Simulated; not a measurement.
MnSi128C128 at 2 levels of theory: results, times and hardware

The system is a supercell of composition MnSi128C128. A run at the HSE06 level (257 atoms, 1×1×1 shifted k mesh) finished in 11 min, on one NVIDIA GB300 GPU and 8 threads of an Arm Neoverse V2.

Cell: 257 atoms, edges of 12.312, 10.663 and 20.152 Å, angles of 90°, 10.29 Å³ per atom. Single point with forces, populations and analysis of states, run with an electronic-structure code. Settings: plane waves to 420 eV with PAW; a 1×1×1 shifted k mesh; spin-polarised; symmetry off. HSE06 took 11 min on one NVIDIA GB300 GPU and 8 threads of an Arm Neoverse V2. Result: largest force 0.723 eV/Å.

At one k point in this cell, the results of HSE06 may be off. The forces show that the atoms are well away from equilibrium.

Starting cell: 257 atoms, edges of 12.312, 10.663 and 20.152 Å, angles of 90°, 10.29 Å³ per atom. Its atoms' positions may differ from those above. Relaxation of the atoms, run with an electronic-structure code. Further output: populations. Settings: plane waves to 420 eV with PAW; a 1×1×1 shifted k mesh; spin-polarised; symmetry off. PBEsol took 52 s on one NVIDIA GB300 GPU and 8 threads of an Arm Neoverse V2. Result: gap 0.11 eV, net moment 1.00 μB.

The HSE06 run was launched with:
    dft run in.yaml --threads 8 --pin off --max-ram 118750MiB --runs-dir r --events-out ev --progress --plain --backend cuda --devices 0,

Each time is the wall time of a single run on a shared host, where other jobs can slow it. Other jobs may have used the GPU too. The times of the program are those of a development build of December 2026. With spin, its times can include a search for a lower state. Gaps lie between the cell's highest filled and lowest empty level on the k mesh. Results belong to these settings; their convergence is not shown here.
